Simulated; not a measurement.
The cost of calculations on Ga2As3

Ga2As3 has 5 atoms, and is taken here with a charge of −1 and with spin multiplicity 1. A run at the RPA@PBE/def2-TZVPD level (270 basis functions) finished in 13 s, on 4 threads of an Arm Neoverse V2, building on an earlier run.

Neighbour distances: As–As 2.32 Å, Ga–As 2.36 to 2.43 Å, Ga–Ga 2.85 Å. Single points, computed with an electronic-structure code. Settings: no search from other starts. Each one ran with 4 threads of an Arm Neoverse V2.

Method      Basis                       Energy (hartree)  Correlation energy (hartree)  HOMO–LUMO gap (eV)  Wall time  Notes
PBE-D4      def2-TZVPD (270 functions)  −10555.96303      –                             1.21                6.0 s      started from an earlier run
r²SCAN-D4   def2-TZVPD (270 functions)  −10557.48076      –                             1.35                14 s       started from an earlier run
HF          6-31G (135 functions)       −10547.48486      –                             5.89                3.0 s
B3LYP-D4    6-31G (135 functions)       −10555.96403      –                             2.14                3.9 s
PBE0-D4     def2-TZVPD (270 functions)  −10556.21132      –                             2.38                22 s       started from an earlier run
r²SCAN0-D4  def2-TZVPD (270 functions)  −10557.37762      –                             2.48                24 s       started from an earlier run
MP2         def2-TZVPD (270 functions)  −10550.47025      −1.25675                      –                   20 s       45 frozen orbitals; started from an earlier run
RPA@PBE     def2-TZVPD (270 functions)  −10550.91016      −1.81422                      –                   13 s       45 frozen orbitals; started from an earlier run

At the same numerical settings on the same kind of machine, B3LYP-D4/6-31G took about 1.3 times as long as HF/6-31G. No ratio to HF/6-31G is drawn for the other higher levels, since the runs differ in settings.

The RPA@PBE/def2-TZVPD run was launched with:
    dft run in.yaml --threads 4 --pin off --events-out ev --progress --plain --max-ram 4787MiB

Times are wall-clock times, each measured once on a shared host, where other jobs can slow it. The times of the program are those of a development build of December 2026. Results belong to these settings; their convergence is not shown here.
